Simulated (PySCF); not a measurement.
# The cost of calculations on EuB3NH15

EuB3NH15 has 20 atoms, and is taken here as neutral and with spin multiplicity 1. A run at the M06-L level (164 basis functions) took 29 s in PySCF, on 4 threads of an Arm Neoverse N1, building on an earlier run.

Neighbour distances include: Eu–N 2.53 Å, Eu–B 2.51 Å, Eu–H 2.30 to 2.35 Å, N–H 1.02 Å. Single points with forces, computed with PySCF 2.14.0. Settings: Eu lcecp-1-SVP with ECP52, B def2-SVP, H def2-SVP, N def2-SVP (164 functions); density fitting; 6 f electrons in the core, outside the multiplicity; started from an earlier run. Each one ran with 4 threads of an Arm Neoverse N1.
- BLYP: 18 s; energy −173.46108 hartree, HOMO–LUMO gap 5.70 eV, dipole 5.52 D
- M06-L: 29 s; energy −173.65072 hartree, HOMO–LUMO gap 6.62 eV, dipole 5.44 D

No cost ratio is given, because of a start from an earlier run.

The M06-L run was launched with `OMP_NUM_THREADS=4 python run.py`.

Each time is the wall time of a single run on a host shared with other jobs, which makes it rough. Results belong to these settings; their convergence is not shown here.
